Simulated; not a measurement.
# What HF and r²SCAN cost for CHClF2Si

CHClF2Si (SMILES [CH+]=[Si-](F)(F)Cl) has 6 atoms, and is taken here as neutral and with spin multiplicity 1. A run at the r²SCAN-D4/def2-SVP level (83 basis functions) finished in 2.0 s, on 1 thread of an Arm Neoverse V2. Every run below took under ten seconds.

Neighbour distances: Si–Cl 1.99 Å, Si–F 1.60 Å, Si–C 1.86 Å, C–H 1.09 Å. Single points, computed with an electronic-structure code. Each run used 1 thread of an Arm Neoverse V2.

| Method | Basis | Energy (hartree) | Wall time | Notes |
| --- | --- | --- | --- | --- |
| r²SCAN-D4 | def2-SVP (83 functions) | −987.50530 | 2.0 s | no search from other starts |
| HF | STO-3G (34 functions) | −974.16886 | 0.16 s |  |

No cost ratio is given, since the runs differ in settings.

The r²SCAN-D4/def2-SVP run was launched with `dft run input.yaml --threads 1 --pin off --max-ram 2610MiB --events-out events.jsonl --progress --plain --runs-dir runs`.

Each time is the wall time of a single run on a host shared with other jobs, which makes it rough. The times of the program are those of a development build of December 2026. Unless noted, its times include a search for a lower state from other starts. The results hold for the settings shown, and need not be converged.
